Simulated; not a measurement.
# What PBE and PBE0 cost for Nb5H11O18

Nb5H11O18 has 34 atoms, and is taken here with a charge of −1 and with spin multiplicity 2. A run at the PBE0-D4/def2-TZVP level (824 basis functions) finished in 26 s, on one NVIDIA H100 GPU and 2 threads of an AMD EPYC 7R13 (Zen 3). Every run below took under a minute.

Neighbour distances: Nb–Nb 3.05 to 4.09 Å, Nb–O 1.72 to 2.73 Å, Nb–H 2.35 Å, O–H 0.97 to 1.05 Å. Single points, computed with an electronic-structure code. Settings: def2-TZVP (824 functions); unrestricted; no search from other starts; density fitting; core potential. Each one ran with one NVIDIA H100 GPU and 2 threads of an AMD EPYC 7R13 (Zen 3).
- PBE-D4 (started from an earlier run): 11 s; energy −1646.35791 hartree
- BHLYP-D4 (started from an earlier run): 17 s; energy −1646.25755 hartree
- PBE0-D4: 26 s; energy −1646.03278 hartree

No ratio to PBE-D4 is drawn for BHLYP-D4 or PBE0-D4, because of different settings or a start from an earlier run. The highest filled level lies above zero in at least one run, where the extra charge is then held only by the finite basis.

The PBE0-D4 run was launched with `dft run in.yaml --threads 2 --pin off --events-out ev --progress --plain --max-ram 31744MiB --backend cuda --devices 0, --max-vram 18GiB`.

Each time is the wall time of a single run on a shared host, where other jobs can slow it. Other jobs may have used the GPU too. The program was a development build of December 2026, and later builds may differ in speed. The results hold for the settings shown, and need not be converged.
